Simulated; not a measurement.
# How long does HSE06 take for InSi31C32H?

The system is a supercell of composition InSi31C32H with a charge of −1 per cell. A run at the HSE06 level (65 atoms, 1×1×1 shifted k mesh) finished in 4.8 min, on 7 threads of an Arm Neoverse V2. Every run below took under ten minutes.

Starting cell: 65 atoms, edges of 8.714 Å, angles of 90°, 10.18 Å³ per atom. Relaxation of the atoms, computed with an electronic-structure code. Further output: populations. Settings: plane waves to 420 eV with PAW; a 1×1×1 shifted k mesh; spin-polarised; symmetry off. PBEsol took 1.9 min on 7 threads of an Arm Neoverse V2. Result: gap 0.16 eV, net moment 1.00 μB.

Cell: 65 atoms, edges of 8.714 Å, angles of 90°, 10.18 Å³ per atom. Its atoms' positions may differ from those above. Single point with forces, populations and analysis of states, computed with an electronic-structure code. Settings: plane waves to 420 eV with PAW; a 1×1×1 shifted k mesh; spin-polarised; symmetry off. HSE06 took 4.8 min on 7 threads of an Arm Neoverse V2. Result: largest force 0.517 eV/Å.

At one k point in this cell, the results of HSE06 may be off. The forces show that the atoms are well away from equilibrium.

The HSE06 run was launched with `dft run in.yaml --threads 7 --pin off --max-ram 26600MiB --runs-dir r --events-out ev --progress --plain`.

Each time is the wall time of a single run on a shared host, where other jobs can slow it. The times of the program are those of a development build of December 2026. With spin, its times can include a search for a lower state. Gaps lie between the cell's highest filled and lowest empty level on the k mesh. The 1×1×1 mesh is coarse, and a denser one would cost more. Some runs may not have reached the lowest state. Results belong to these settings; their convergence is not shown here.
